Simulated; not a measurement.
Timings for C5H5NO: r²SCAN, CCSD(T) and more

C5H5NO (SMILES NC=C1C=CC1=O) has 12 atoms, and is taken here as neutral and with spin multiplicity 1. A run at the CCSD(T)/def2-SVP level (123 basis functions) finished in 25 s, on 2 threads of an Arm Neoverse V1. Every run below took under a minute.

Neighbour distances include: C–O 1.22 Å, C–N 1.38 Å, C–C 1.36 to 1.52 Å, N–H 1.02 Å. Single points, computed with an electronic-structure code. Each run used 2 threads of an Arm Neoverse V1.

Method   Basis                       Energy (hartree)  Correlation energy (hartree)  Wall time  Notes
MP2      def2-TZVPP (287 functions)  −322.81610        −1.21296                      12 s       7 frozen orbitals
CCSD(T)  def2-SVP (123 functions)    −322.30554        −1.07040                      25 s       7 frozen orbitals

No ratio is drawn from the two times, since the runs differ in settings.

Another geometry was used too. Neighbour distances include: C–O 1.20 Å, C–N 1.37 Å, C–C 1.34 to 1.50 Å, N–H 1.01 Å. Single point, computed with an electronic-structure code. Settings: def2-SVP (123 functions); no search from other starts. r²SCAN-D4 took 2.5 s on 2 threads of an Arm Neoverse V1. Result: energy −323.01703 hartree, HOMO–LUMO gap 2.90 eV.

The CCSD(T)/def2-SVP run was launched with:
    dft run input.yaml --threads 2 --pin off --max-ram 5220MiB --events-out events.jsonl --progress --plain --runs-dir runs

Each time is the wall time of a single run on a shared host, where other jobs can slow it. The times of the program are those of a development build of December 2026. Unless noted, its times include a search for a lower state from other starts. Results belong to these settings; their convergence is not shown here.
